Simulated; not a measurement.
# The cost of calculations on C5H9N2O

C5H9N2O (SMILES C[n+]1c[nH]cc1CO) has 17 atoms, and is taken here with a charge of +1 and with spin multiplicity 1. A run at the CCSD(T)/def2-SVP level (157 basis functions) took 45 s, on 4 threads of an Arm Neoverse V2. Every run below took under a minute.

Neighbour distances include: C–O 1.41 Å, C–N 1.33 to 1.47 Å, C–C 1.37 to 1.50 Å, O–H 0.97 Å. Single points, computed with an electronic-structure code. Each run used 4 threads of an Arm Neoverse V2.
- MP2 (def2-TZVPP, 374 functions; 8 frozen orbitals): 9.9 s; energy −379.72560 hartree, correlation energy −1.45033 hartree
- CCSD(T) (def2-SVP, 157 functions; 8 frozen orbitals): 45 s; energy −379.12903 hartree, correlation energy −1.27958 hartree

No cost ratio is given, since the runs differ in settings.

Another geometry was used too. Neighbour distances include: C–O 1.41 Å, C–N 1.33 to 1.44 Å, C–C 1.37 to 1.49 Å, O–H 0.96 Å. Single point, run with an electronic-structure code. Settings: def2-SVP (157 functions); no search from other starts. r²SCAN-D4 took 1.9 s on 4 threads of an Arm Neoverse V2. Result: energy −379.95397 hartree.

The CCSD(T)/def2-SVP run was launched with `dft run input.yaml --threads 4 --pin off --max-ram 7830MiB --events-out events.jsonl --progress --plain --runs-dir runs`.

Times are wall-clock times, each measured once on a host shared with other jobs, which makes it rough. The program was a development build of December 2026, and later builds may differ in speed. Unless noted, its times include a search for a lower state from other starts. The results hold for the settings shown, and need not be converged.
